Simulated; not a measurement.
# MgS: results and run times by method

MgS has 2 atoms, and is taken here with a charge of +1 and with spin multiplicity 4, which need not be its ground state. A run at the CCSD(T)/def2-QZVPP level (133 basis functions) needed 7.0 s, on 4 threads of an Arm Neoverse V1.

Neighbour distances: Mg–S 2.34 Å. Single points, computed with an electronic-structure code.

| Method | Basis | Energy (hartree) | Correlation energy (hartree) | Wall time | Hardware | Notes |
| --- | --- | --- | --- | --- | --- | --- |
| BLYP | 6-31G (26 functions) | −597.87006 | – | 0.72 s | 1 thread, Arm Neoverse V2 | unrestricted |
| PBE | 6-31G (26 functions) | −597.56248 | – | 0.84 s | 1 thread, Arm Neoverse V2 | unrestricted |
| r²SCAN | 6-31G (26 functions) | −597.80710 | – | 1.8 s | 1 thread, Arm Neoverse V2 | unrestricted |
| HF | 6-31G (26 functions) | −596.81652 | – | 0.21 s | 1 thread, Arm Neoverse V2 | unrestricted |
| B3LYP | 6-31G (26 functions) | −597.89835 | – | 1.0 s | 1 thread, Arm Neoverse V2 | unrestricted |
| HSE06 | 6-31G (26 functions) | −597.60620 | – | 1.3 s | 1 thread, Arm Neoverse V2 | unrestricted |
| PBE0 | 6-31G (26 functions) | −597.61879 | – | 1.1 s | 1 thread, Arm Neoverse V2 | unrestricted |
| B2PLYP | 6-31G (26 functions) | −597.59424 | – | 1.7 s | 1 thread, Arm Neoverse V2 | 10 frozen orbitals; unrestricted |
| RPA@PBE | 6-31G (26 functions) | −596.88357 | −0.07589 | 0.99 s | 1 thread, Arm Neoverse V2 | 10 frozen orbitals; unrestricted |
| CCSD(T) | 6-31G (26 functions) | −596.84572 | −0.02920 | 0.63 s | 1 thread, Arm Neoverse V2 | 10 frozen orbitals; unrestricted |
| CCSD(T) | def2-QZVPP (133 functions) | −597.05568 | −0.16046 | 7.0 s | 4 threads, Arm Neoverse V1 | 10 frozen orbitals; unrestricted |
| CCSDT | 6-31G (26 functions) | −596.84875 | −0.03380 | 17 s | 1 thread, Arm Neoverse V2 | 6 frozen orbitals; restricted open-shell; also forces |
| CCSDT(Q) | 6-31G (26 functions) | −596.84585 | −0.02933 | 1.8 s | 1 thread, Arm Neoverse V2 | 10 frozen orbitals; unrestricted |
| CCSDTQ | 6-31G (26 functions) | −596.84585 | −0.02932 | 9.0 s | 1 thread, Arm Neoverse V2 | 10 frozen orbitals; unrestricted |
| full CI | 6-31G (26 functions) | −596.84581 | – | 1.8 s | 1 thread, Arm Neoverse V2 | 10 frozen orbitals; restricted open-shell |

No ratio to PBE/6-31G is drawn for the higher levels, because of different hardware or settings or searches for a lower state. CCSDTQ/6-31G lies 0.13 millihartree below CCSD(T)/6-31G.

The CCSD(T)/def2-QZVPP run was launched with `dft run in.yaml --threads 4 --pin off --events-out ev --progress --plain --max-ram 9574MiB`.

Times are wall-clock times, each measured once on a shared host, where other jobs can slow it. The program was a development build of December 2026, and later builds may differ in speed. Unless noted, its times include a search for a lower state from other starts. Results belong to these settings; their convergence is not shown here.
